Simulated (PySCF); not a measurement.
# CH8B2OSi at 4 levels of theory: results, times and hardware

CH8B2OSi (SMILES BOBC[SiH3]) has 13 atoms, and is taken here as neutral and with spin multiplicity 1. An NMR calculation at the B3LYP/pcSseg-2 level (299 basis functions) finished in 58 s in PySCF, on 1 thread of an Arm Neoverse N1. Every run below took under five minutes.

Neighbour distances include: Si–C 1.89 Å, B–O 1.33 to 1.34 Å, B–C 1.56 Å, Si–H 1.49 Å. NMR calculations, run with PySCF 2.14.0 (with in-house routines). Settings: pcSseg-2 (299 functions); density fitting.
- OPBE: 80 s on 1 thread of an Arm Neoverse N1; mean C shielding 176.7 ppm, mean H shielding 27.39 ppm, HOMO–LUMO gap 5.54 eV
- PBE: 74 s on 1 thread of an Arm Neoverse N1; mean C shielding 170.1 ppm, mean H shielding 27.34 ppm, HOMO–LUMO gap 5.41 eV
- B3LYP: 58 s on 1 thread of an Arm Neoverse N1; mean C shielding 170.1 ppm, mean H shielding 27.71 ppm, HOMO–LUMO gap 7.29 eV
- PBE0: 28 s on 1 thread of an Arm Neoverse V2; mean C shielding 175.8 ppm, mean H shielding 27.51 ppm, HOMO–LUMO gap 7.73 eV

At the same numerical settings on the same kind of machine, B3LYP took about 0.79 times as long as PBE. A ratio under one can come from fewer iterations or a quieter host. No ratio to PBE is drawn for PBE0, since the runs differ in hardware.

Times are wall-clock times, each measured once on a host shared with other jobs, which makes it rough. The results hold for the settings shown, and need not be converged.
